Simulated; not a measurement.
# Timings for WH4O4F2: ωB97X-V, CCSD(T) and more

WH4O4F2 has 11 atoms, and is taken here as neutral and with spin multiplicity 3, which need not be its ground state. A run at the CCSD(T)/def2-SVP level (136 basis functions) finished in 10 min, on 2 threads of an Arm Neoverse V2.

Neighbour distances: W–F 1.89 to 1.90 Å, W–O 1.84 to 2.15 Å, O–H 0.96 to 0.97 Å. Single points, run with an electronic-structure code. Settings: unrestricted; core potential. Each one ran with 2 threads of an Arm Neoverse V2.

| Method | Basis | Energy (hartree) | Correlation energy (hartree) | Wall time | Notes |
| --- | --- | --- | --- | --- | --- |
| MP2 | def2-TZVPP (298 functions) | −569.32051 | −1.91021 | 2.0 min | 6 frozen orbitals |
| CCSD(T) | def2-SVP (136 functions) | −568.23034 | −1.49263 | 10 min | 6 frozen orbitals |

No ratio is drawn from the two times, since the runs differ in settings.

Another geometry was used too. Neighbour distances: W–F 1.89 to 1.91 Å, W–O 1.86 to 1.88 Å, O–H 0.96 Å. Single point, computed with an electronic-structure code. Settings: x2c-TZVPPall (339 functions); unrestricted. ωB97X-V took 3.9 min on 8 threads of an AMD EPYC. Result: energy −16649.05197 hartree.

The CCSD(T)/def2-SVP run was launched with `dft run input.yaml --threads 2 --pin off --max-ram 6090MiB --events-out events.jsonl --progress --plain --runs-dir runs`.

Times are wall-clock times, each measured once on a host shared with other jobs, which makes it rough. The program was a development build of December 2026, and later builds may differ in speed. Unless noted, its times include a search for a lower state from other starts. Results belong to these settings; their convergence is not shown here.
